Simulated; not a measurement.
# C3H5ClGeN2: results and run times by method

C3H5ClGeN2 (SMILES Clc1c[nH]n[c]1[GeH3]) has 12 atoms, and is taken here as neutral and with spin multiplicity 1. A run at the r²SCAN-D4/def2-SVP level (145 basis functions) needed 6.6 s, on 2 threads of an Intel Xeon at 2.5 GHz (Skylake/Cascade Lake). Every run below took under ten seconds.

Neighbour distances include: Ge–C 1.92 Å, C–Cl 1.70 Å, N–N 1.33 Å, C–N 1.32 to 1.35 Å. Single points, run with an electronic-structure code. Each one ran with 2 threads of an Intel Xeon at 2.5 GHz (Skylake/Cascade Lake).

| Method | Basis | Energy (hartree) | HOMO–LUMO gap (eV) | Wall time | Notes |
| --- | --- | --- | --- | --- | --- |
| r²SCAN-D4 | def2-SVP (145 functions) | −2763.26766 | 5.45 | 6.6 s | no search from other starts |
| HF | STO-3G (57 functions) | −2728.92583 | – | 1.2 s |  |

No cost ratio is given, since the runs differ in settings.

The r²SCAN-D4/def2-SVP run was launched with `dft run input.yaml --threads 2 --pin off --max-ram 5220MiB --events-out events.jsonl --progress --plain --runs-dir runs`.

Times are wall-clock times, each measured once on a shared host, where other jobs can slow it. The program was a development build of December 2026, and later builds may differ in speed. Unless noted, its times include a search for a lower state from other starts. Results belong to these settings; their convergence is not shown here.
